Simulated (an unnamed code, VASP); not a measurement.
HfB2: results and run times by method

The system is a crystal of composition HfB2. A relaxation of cell and atoms at the HSE06 level (3 atoms, 6×6×6 k mesh) took 96 s in the unnamed code, on one NVIDIA H100 GPU and 2 threads of an AMD EPYC 7R13 (Zen 3).

Starting cell: 3 atoms, space group P6/mmm, edges of 3.140, 3.140 and 3.480 Å, angles of 90°, 90° and 120°, 9.90 Å³ per atom. Relaxations of cell and atoms, run with the unnamed code. Settings: no spin polarisation.

Method  Basis                         k mesh   Relaxed volume (Å³/atom)  Gap (eV)  Wall time  Hardware
PBE     PAW, 420 eV                   8×8×6    9.96                      none      7.0 s      1 thread, Intel Xeon at 2.6 GHz (Ice Lake)
r²SCAN  PAW (an earlier set), 500 eV  12×12×9  9.88                      none      16 s       2 threads, Arm Neoverse V1
HSE06   PAW, 420 eV                   6×6×6    9.87                      none      96 s       1 × NVIDIA H100 + 2 threads, AMD EPYC 7R13 (Zen 3)
PBE0    PAW, 420 eV                   6×6×6    9.86                      none      1.7 min    1 × NVIDIA H100 + 2 threads, AMD EPYC 7R13 (Zen 3)

No ratio to PBE is drawn for r²SCAN, HSE06 or PBE0, since the runs differ in hardware and settings.

The cell is the same as at the start above. Single points with forces and stress, computed with VASP 6.6.1. Settings: plane waves to 520 eV with PAW (B, Hf_pv).

Method      k mesh  Gap (eV)  Pressure (GPa)  Hardware                                                Notes
PBEsol+SOC  7×7×6   –         −4.4            1 MPI rank, Intel Xeon Platinum 8259CL (Cascade Lake)   noncollinear spin; also populations and fields on a grid
r²SCAN+SOC  7×7×6   –         −1.2            1 MPI rank, Intel Xeon Platinum 8259CL (Cascade Lake)   noncollinear spin; also populations and fields on a grid
HF          5×5×4   none      5.8             1 MPI rank, AMD EPYC 7R13 (Zen 3)                       no spin polarisation
PBE0        5×5×4   none      −3.3            1 MPI rank, Intel Xeon Platinum 8559C (Emerald Rapids)  no spin polarisation; also fields on a grid

Each step of the PBE0 (VASP) run was launched with:
    mpirun -np 1 vasp_std > vasp.out

Each time is the wall time of a single run on a host shared with other jobs, which makes it rough. Other jobs may have used the GPU too. The unnamed code was a development build of December 2026, and later builds may differ in speed. The 5×5×4 mesh is coarse, and a denser one would cost more. The results hold for the settings shown, and need not be converged.
